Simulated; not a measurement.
# Timings for C3H5F2NO: HF and r²SCAN

C3H5F2NO (SMILES N=CCOC(F)F) has 12 atoms, and is taken here as neutral and with spin multiplicity 1. A run at the r²SCAN-D4/def2-SVP level (123 basis functions) took 2.2 s, on 2 threads of an Intel Xeon. Every run below took under ten seconds.

Neighbour distances include: C–F 1.33 to 1.36 Å, C–O 1.35 to 1.43 Å, C–N 1.25 Å, C–C 1.51 Å. Single points, computed with an electronic-structure code. Each run used 2 threads of an Intel Xeon.
- r²SCAN-D4 (def2-SVP, 123 functions; no search from other starts): 2.2 s; energy −446.39642 hartree
- HF (STO-3G, 40 functions): 0.25 s; energy −438.73250 hartree

No cost ratio is given, since the runs differ in settings.

The r²SCAN-D4/def2-SVP run was launched with `dft run input.yaml --threads 2 --pin off --max-ram 4350MiB --events-out events.jsonl --progress --plain --runs-dir runs`.

Each time is the wall time of a single run on a shared host, where other jobs can slow it. The program was a development build of December 2026, and later builds may differ in speed. Unless noted, its times include a search for a lower state from other starts. The results hold for the settings shown, and need not be converged.
